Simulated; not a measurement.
The cost of calculations on TiI2F2

TiI2F2 (SMILES [F][Ti]([F])([I])[I]) has 5 atoms, and is taken here as neutral and with spin multiplicity 1. A run at the CCSD(T)/def2-TZVPP level (226 basis functions) needed 3.2 min, on 4 threads of an Arm Neoverse V1. Every run below took under five minutes.

Neighbour distances: Ti–I 2.54 Å, Ti–F 1.73 Å. Single points, computed with an electronic-structure code. Settings: core potential. Each one ran with 4 threads of an Arm Neoverse V1.

Method      Basis                       Energy (hartree)  Correlation energy (hartree)  HOMO–LUMO gap (eV)  Dipole (D)  Wall time  Notes
BLYP-D4     def2-TZVPP (226 functions)  −1644.87778       –                             2.56                –           3.8 s
revPBE-D4   def2-TZVPP (226 functions)  −1644.87851       –                             2.63                –           3.9 s
B97M-V      def2-TZVPP (226 functions)  −1644.62390       –                             2.92                –           15 s
r²SCAN-D4   def2-TZVPP (226 functions)  −1645.07773       –                             2.90                0.67        8.5 s      also forces
HSE06-D4    def2-TZVPP (226 functions)  −1644.55288       –                             3.66                –           7.0 s
PBE0-D4     def2-TZVPP (226 functions)  −1644.57173       –                             4.41                –           6.0 s
r²SCANh-D4  def2-TZVPP (226 functions)  −1645.02484       –                             3.58                –           9.5 s
PBE-QIDH    def2-TZVPP (226 functions)  −1644.12391       –                             –                   –           12 s       15 frozen orbitals
MP2         def2-QZVPP (371 functions)  −1643.32750       −2.35982                      –                   –           24 s       15 frozen orbitals
RPA@PBE     def2-TZVPP (226 functions)  −1643.45345       −2.63736                      –                   –           12 s       15 frozen orbitals
CCSD(T)     def2-TZVPP (226 functions)  −1642.86943       −1.92847                      –                   –           3.2 min    15 frozen orbitals

At the same numerical settings on the same kind of machine, PBE-QIDH/def2-TZVPP took about 3.1 times as long as BLYP-D4/def2-TZVPP, RPA@PBE/def2-TZVPP about 3.1 times and CCSD(T)/def2-TZVPP about 51 times. No ratio to BLYP-D4/def2-TZVPP is drawn for r²SCAN-D4/def2-TZVPP or MP2/def2-QZVPP, since the runs differ in settings.

The CCSD(T)/def2-TZVPP run was launched with:
    dft run in.yaml --threads 4 --pin off --events-out ev --progress --plain --max-ram 11315MiB

Each time is the wall time of a single run on a host shared with other jobs, which makes it rough. The times of the program are those of a development build of December 2026. Unless noted, its times include a search for a lower state from other starts. The results hold for the settings shown, and need not be converged.
